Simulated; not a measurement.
TaNb2N3 at 2 levels of theory: results, times and hardware

The system is a crystal of composition TaNb2N3. A relaxation of cell and atoms at the r²SCAN level (12 atoms, 12×12×6 k mesh) took 9.4 min, on 2 threads of an Arm Neoverse V1.

Starting cell: 12 atoms, space group P3m1, edges of 5.253, 5.253 and 5.808 Å, angles of 90°, 90° and 120°, 11.57 Å³ per atom. Relaxation of cell and atoms, run with an electronic-structure code. Further output: fields on a grid. Settings: plane waves to 500 eV with PAW; a 12×12×6 k mesh; no spin polarisation. r²SCAN took 9.4 min on 2 threads of an Arm Neoverse V1. Result: relaxed volume 11.56 Å³/atom, no gap.

Starting cell: 12 atoms, space group P3m1, edges of 5.210, 5.210 and 5.800 Å, angles of 90°, 90° and 120°, 11.36 Å³ per atom. Relaxation of cell and atoms, computed with an electronic-structure code. Settings: plane waves to 420 eV with PAW; a 12×12×6 k mesh; no spin polarisation. PBEsol took 2.5 min on 2 threads of an Intel Xeon Platinum 8488C (Sapphire Rapids). Result: relaxed volume 11.35 Å³/atom, no gap.

The r²SCAN run was launched with:
    dft run input.yaml --threads 2 --pin off --max-ram 5120MiB --backend cpu --events-out ev --progress --plain --runs-dir out

Times are wall-clock times, each measured once on a host shared with other jobs, which makes it rough. The program was a development build of December 2026, and later builds may differ in speed. The results hold for the settings shown, and need not be converged.
